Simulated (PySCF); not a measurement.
# C6H6Cl: results and run times by method

C6H6Cl (SMILES Cc1[cH-]ccc1Cl) has 13 atoms, and is taken here with a charge of −1 and with spin multiplicity 1. An NMR calculation at the PBE0/pcSseg-1 level (156 basis functions) needed 18 s in PySCF, on 1 thread of an Arm Neoverse V2.

Neighbour distances: C–Cl 1.75 Å, C–C 1.39 to 1.50 Å, C–H 1.08 to 1.10 Å. NMR calculations with field gradients, computed with PySCF 2.14.0 (with in-house routines). Settings: density fitting. Each run used 1 thread of an Arm Neoverse V2.

| Method | Basis | Mean C shielding (ppm) | Mean H shielding (ppm) | HOMO–LUMO gap (eV) | Wall time | Notes |
| --- | --- | --- | --- | --- | --- | --- |
| PBE | 6-311+G(2d,p) (233 functions) | 99.1 | 27.76 | 2.62 | 38 s | also a triplet excitation |
| PBE0 | pcSseg-1 (156 functions) | 99.5 | 27.96 | 6.08 | 18 s | also fields on a grid |

No ratio is drawn from the two times, since the runs differ in settings.

Times are wall-clock times, each measured once on a host shared with other jobs, which makes it rough. The results hold for the settings shown, and need not be converged.
